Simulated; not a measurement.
# YbMn3 at 2 levels of theory: results, times and hardware

The system is a crystal of composition YbMn3. A run at the r²SCAN level (4 atoms, 8×8×8 k mesh) took 55 s, on 2 threads of an Arm Neoverse V2. Every run below took under a minute.

Cell: 4 atoms, space group Pm-3m, edges of 4.079 Å, angles of 90°, 16.97 Å³ per atom. Single points with forces, stress and populations, computed with an electronic-structure code. Settings: an 8×8×8 k mesh; spin-polarised. Hardware for each run: 2 threads of an Arm Neoverse V2.
- PBE (plane waves to 420 eV with PAW): 24 s; no gap, pressure 0.1 GPa, net moment 10.72 μB
- r²SCAN (plane waves to 500 eV with PAW; also fields on a grid): 55 s; no gap, pressure 1.7 GPa, net moment 10.87 μB

No cost ratio is given, since the runs differ in settings.

The r²SCAN run was launched with `dft run input.yaml --threads 2 --pin off --max-ram 2662MiB --backend cpu --events-out ev --progress --plain --runs-dir out`.

Times are wall-clock times, each measured once on a host shared with other jobs, which makes it rough. The program was a development build of December 2026, and later builds may differ in speed. With spin, its times can include a search for a lower state. Results belong to these settings; their convergence is not shown here.
